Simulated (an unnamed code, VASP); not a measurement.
# How long does r²SCAN take for CaHCl?

The system is a crystal of composition CaHCl. A relaxation of cell and atoms at the r²SCAN+rVV10 level (6 atoms, 12×12×4 k mesh) needed 61 min in VASP, with 1 MPI rank on an AMD EPYC (Zen 5).

Starting cell: 6 atoms, space group P6_3mc, edges of 3.844, 3.844 and 8.971 Å, angles of 90°, 90° and 120°, 19.13 Å³ per atom. Relaxation of cell and atoms, run with VASP 6.6.1. Settings: plane waves to 550 eV with PAW (Ca_sv, Cl, H); a 12×12×4 k mesh; no spin polarisation. r²SCAN+rVV10 took 61 min with 1 MPI rank on an AMD EPYC (Zen 5). Result: relaxed volume 19.51 Å³/atom, gap 4.04 eV.

The time of r²SCAN+rVV10 includes a first relaxation with PBE, which took 16 min.

Starting cell: 6 atoms, space group P6_3mc, edges of 3.393, 3.393 and 10.087 Å, angles of 90°, 90° and 120°, 16.76 Å³ per atom. Relaxation of cell and atoms, computed with the unnamed code. Further output: fields on a grid. Settings: plane waves to 420 eV with PAW; a 9×9×2 k mesh; no spin polarisation; PBEsol. Result: relaxed volume 19.13 Å³/atom, gap 3.49 eV.

Each step of the r²SCAN+rVV10 run was launched with `mpirun -np 1 vasp_std > vasp.out`.

Each time is the wall time of a single run on a host shared with other jobs, which makes it rough. The unnamed code was a development build of December 2026. Gaps are read on the k mesh, which can miss the band edges. The results hold for the settings shown, and need not be converged.
